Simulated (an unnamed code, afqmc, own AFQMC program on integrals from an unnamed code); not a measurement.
# AFQMC/CISD for CH3F2Ge

CH3F2Ge (SMILES [CH3][Ge]([F])[F]) has 7 atoms, and is taken here as neutral and with spin multiplicity 2.

Neighbour distances: Ge–F 1.74 Å, Ge–C 1.96 Å, C–H 1.09 Å. Single points, computed with the unnamed code. Settings: unrestricted.

| Method | Basis | Energy (hartree) | Correlation energy (hartree) | Dipole (D) | Wall time | Hardware | Notes |
| --- | --- | --- | --- | --- | --- | --- | --- |
| BLYP-D4 | def2-TZVPP (183 functions) | −2316.79379 | – | – | 3.6 s | 2 threads, AMD EPYC 7R13 (Zen 3) |  |
| revPBE-D4 | def2-TZVPP (183 functions) | −2316.53227 | – | – | 3.8 s | 2 threads, AMD EPYC 7R13 (Zen 3) |  |
| B97M-V | def2-TZVPP (183 functions) | −2316.29830 | – | – | 14 s | 2 threads, AMD EPYC 7R13 (Zen 3) |  |
| r²SCAN-D4 | def2-TZVPP (183 functions) | −2316.64914 | – | 3.12 | 9.0 s | 2 threads, AMD EPYC 7R13 (Zen 3) | also forces |
| HSE06-D4 | def2-TZVPP (183 functions) | −2316.25123 | – | – | 7.5 s | 2 threads, AMD EPYC 7R13 (Zen 3) |  |
| PBE0-D4 | def2-TZVPP (183 functions) | −2316.26112 | – | – | 6.5 s | 2 threads, AMD EPYC 7R13 (Zen 3) |  |
| r²SCAN0-D4 | def2-TZVPP (183 functions) | −2316.59734 | – | – | 10 s | 2 threads, AMD EPYC 7R13 (Zen 3) |  |
| PBE-QIDH | def2-TZVPP (183 functions) | −2315.90160 | – | – | 9.5 s | 2 threads, AMD EPYC 7R13 (Zen 3) | 12 frozen orbitals |
| MP2 | def2-QZVPP (350 functions) | −2315.31109 | −1.22861 | – | 14 s | 1 × NVIDIA H100 + 2 threads, AMD EPYC 7R13 (Zen 3) | 12 frozen orbitals |
| RPA@PBE | def2-TZVPP (183 functions) | −2315.35606 | −1.39981 | – | 6.0 s | 2 threads, AMD EPYC 7R13 (Zen 3) | 12 frozen orbitals |
| CCSD(T) | def2-SVP (89 functions) | −2314.21033 | −0.75474 | – | 24 s | 2 threads, AMD EPYC 7R13 (Zen 3) | 12 frozen orbitals |

No ratio to BLYP-D4/def2-TZVPP is drawn for the higher levels, because of different hardware or settings or searches for a lower state. A busy host probably lengthened the run of MP2/def2-QZVPP.

Another geometry was used too. Neighbour distances: Ge–F 1.74 Å, Ge–C 1.96 Å, C–H 1.10 Å. Single point, run with afqmc (an in-house AFQMC program). Settings: def2-TZVP (159 functions); unrestricted; 25 correlated electrons; integrals made beforehand. AFQMC/CISD (phaseless, with the CISD trial state; statistical error 0.63 millihartree) result: energy −2314.84040 hartree.

The AFQMC/CISD/def2-TZVP run was launched with `afqmc ham --method phaseless --trial cisd --walkers 400 --populations 10 --least-time 60 --time-step 0.005 --steps-per-block 50 --equilibration-blocks 28 --max-blocks 4000 --target-error 0.0003 --factor-cut 1e-05 --start spin_pure --seed 2569 --release-times 0.21,0.42,0.63,0.9 --release-step 0.03 --release-every 5 --taylor-order 6`.

Each time is the wall time of a single run on a host shared with other jobs, which makes it rough. Other jobs may have used the GPU too. The times of the unnamed code are those of a development build of December 2026. Unless noted, its times include a search for a lower state from other starts. Results belong to these settings; their convergence is not shown here.
